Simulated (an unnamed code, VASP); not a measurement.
# How long does PBE0 take for Rb2ThF6?

The system is a crystal of composition Rb2ThF6. A run at the PBE0 level (9 atoms, 6×6×4 k mesh) took 12 min in the unnamed code, on 2 threads of an Arm Neoverse V1.

Cell: 9 atoms, space group P-62m, edges of 7.028, 7.028 and 3.930 Å, angles of 90°, 90° and 120°, 18.68 Å³ per atom. Single points with forces and stress, computed with VASP 6.6.1. Settings: a 5×5×7 k mesh; no spin polarisation.
- LDA (plane waves to 600 eV with PAW (F, Rb_sv, Th); also fields on a grid): gap 5.06 eV, pressure −11.8 GPa, largest force 1.707 eV/Å
- r²SCAN (plane waves to 800 eV with PAW (F, Rb_sv, Th); also field gradients): gap 5.72 eV, pressure −8.2 GPa, largest force 1.599 eV/Å

The forces show that the atoms are well away from equilibrium.

Another cell: 9 atoms, space group P-62m, edges of 6.889, 6.889 and 3.852 Å, angles of 90°, 90° and 60°, 17.59 Å³ per atom. Single point with forces, stress, bands on a path, DOS, Bader charges, populations and fields on a grid, computed with the unnamed code. Settings: plane waves to 420 eV with PAW; a 6×6×4 k mesh; no spin polarisation. PBE0 took 12 min on 2 threads of an Arm Neoverse V1. Result: gap 8.85 eV, pressure −4.6 GPa, largest force 1.470 eV/Å.

The forces show that the atoms are well away from equilibrium.

The PBE0 run was launched with `dft run input.yaml --threads 2 --pin off --max-ram 5120MiB --backend cpu --events-out ev --progress --plain --runs-dir out`.

Each time is the wall time of a single run on a host shared with other jobs, which makes it rough. The times of the unnamed code are those of a development build of December 2026. Gaps are read on the k mesh, which can miss the band edges. The results hold for the settings shown, and need not be converged.
